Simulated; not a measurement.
# Sc3FeF12: results and run times by method

The system is a crystal of composition Sc3FeF12. A run at the r²SCAN level (16 atoms, 4×4×4 k mesh) finished in 18 s, on 4 threads of an AMD EPYC 9R45 (Zen 5). Every run below took under a minute.

Cell: 16 atoms, space group Cmmm, edges of 5.576, 6.829 and 6.829 Å, angles of 109.5°, 90° and 90°, 15.32 Å³ per atom. Single points with forces, stress and populations, computed with an electronic-structure code. Settings: a 4×4×4 k mesh; spin-polarised.
- PBE (plane waves to 420 eV with PAW): 51 s on 4 threads of an AMD EPYC (Zen 3); gap 1.82 eV, pressure 6.7 GPa, largest force 1.161 eV/Å, net moment 5.00 μB
- PBEsol+U (plane waves to 420 eV with PAW; U = 5.3 eV on Fe): 25 s on 4 threads of an Intel Xeon 6975P-C (Granite Rapids); gap 3.82 eV, pressure 3.5 GPa, largest force 1.051 eV/Å, net moment 5.00 μB
- r²SCAN (plane waves to 500 eV with PAW): 18 s on 4 threads of an AMD EPYC 9R45 (Zen 5); gap 3.03 eV, pressure 3.9 GPa, net moment 5.00 μB

No ratio to PBE is drawn for r²SCAN, since the runs differ in hardware and settings. The forces show that the atoms are well away from equilibrium.

The r²SCAN run was launched with `dft run input.yaml --threads 4 --pin off --max-ram 10240MiB --backend cpu --events-out ev --progress --plain --runs-dir out`.

Each time is the wall time of a single run on a host shared with other jobs, which makes it rough. The program was a development build of December 2026, and later builds may differ in speed. Gaps are read on the k mesh, which can miss the band edges. Some runs may not have reached the lowest state. Results belong to these settings; their convergence is not shown here.
